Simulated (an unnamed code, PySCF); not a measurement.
# The cost of calculations on ZrN3H6Cl

ZrN3H6Cl (SMILES [NH2][Zr]([NH2])([NH2])[Cl]) has 11 atoms, and is taken here as neutral and with spin multiplicity 1. A run at the CCSD(T)/def2-TZVPP level (275 basis functions) finished in 7.3 min in the unnamed code, on 4 threads of an Arm Neoverse V1.

Neighbour distances: Zr–Cl 2.39 Å, Zr–N 2.03 Å, N–H 1.01 Å. Single points, computed with the unnamed code. Settings: core potential. Hardware for each run: 4 threads of an Arm Neoverse V1.

| Method | Basis | Energy (hartree) | Correlation energy (hartree) | HOMO–LUMO gap (eV) | Dipole (D) | Wall time | Notes |
| --- | --- | --- | --- | --- | --- | --- | --- |
| LDA | def2-TZVPP (275 functions) | −672.45745 | – | 4.65 | – | 1.7 s |  |
| BLYP-D4 | def2-TZVPP (275 functions) | −675.36048 | – | 4.66 | – | 3.0 s |  |
| B97M-V | def2-TZVPP (275 functions) | −675.29038 | – | 5.25 | – | 14 s |  |
| r²SCAN-D4 | def2-TZVPP (275 functions) | −675.33236 | – | 5.18 | 2.94 | 7.0 s | also forces |
| BHLYP-D4 | def2-TZVPP (275 functions) | −675.24387 | – | 8.88 | – | 4.3 s |  |
| HSE06-D4 | def2-TZVPP (275 functions) | −675.05639 | – | 6.14 | – | 4.7 s |  |
| PBE0-D4 | def2-TZVPP (275 functions) | −675.07433 | – | 6.93 | – | 4.1 s |  |
| PBE-QIDH | def2-TZVPP (275 functions) | −674.90420 | – | – | – | 8.0 s | 8 frozen orbitals |
| MP2 | def2-QZVPP (502 functions) | −674.51323 | −1.31253 | – | – | 23 s | 8 frozen orbitals |
| RPA@PBE | def2-TZVPP (275 functions) | −674.97188 | −1.86992 | – | – | 8.0 s | 8 frozen orbitals |
| CCSD(T) | def2-TZVPP (275 functions) | −674.45392 | −1.27848 | – | – | 7.3 min | 8 frozen orbitals |

With matching settings and hardware, PBE-QIDH/def2-TZVPP took about 4.7 times as long as LDA/def2-TZVPP, RPA@PBE/def2-TZVPP about 4.7 times and CCSD(T)/def2-TZVPP about 260 times. No ratio to LDA/def2-TZVPP is drawn for r²SCAN-D4/def2-TZVPP or MP2/def2-QZVPP, since the runs differ in settings.

Neighbour distances: Zr–Cl 2.39 Å, Zr–N 2.03 Å, N–H 1.01 Å. Single points, computed with PySCF 2.14.0. Settings: density fitting; core potential. Each run used 2 threads of an Intel Xeon 6975P-C (Granite Rapids).

| Method | Basis | Energy (hartree) | Correlation energy (hartree) | HOMO–LUMO gap (eV) | Dipole (D) | Notes |
| --- | --- | --- | --- | --- | --- | --- |
| PBE-D4 | def2-TZVPP (275 functions) | −675.05872 | – | 4.68 | 2.90 |  |
| r²SCAN-D4 | def2-TZVPP (275 functions) | −675.33257 | – | 5.18 | 2.94 |  |
| B3LYP-D4 | def2-TZVPP (275 functions) | −675.47983 | – | 6.45 | 2.87 |  |
| B2PLYP | def2-TZVPP (275 functions) | −675.08249 | – | – | – | 8 frozen orbitals |
| MP2 | def2-TZVPP (275 functions) | −674.37035 | −1.19494 | – | – | 8 frozen orbitals |
| CCSD(T) | def2-TZVP (206 functions) | −674.38283 | −1.21723 | – | – | 8 frozen orbitals |

The CCSD(T)/def2-TZVPP run was launched with `dft run in.yaml --threads 4 --pin off --events-out ev --progress --plain --max-ram 11315MiB`.

Times are wall-clock times, each measured once on a shared host, where other jobs can slow it. The unnamed code was a development build of December 2026, and later builds may differ in speed. Unless noted, its times include a search for a lower state from other starts. Results belong to these settings; their convergence is not shown here.
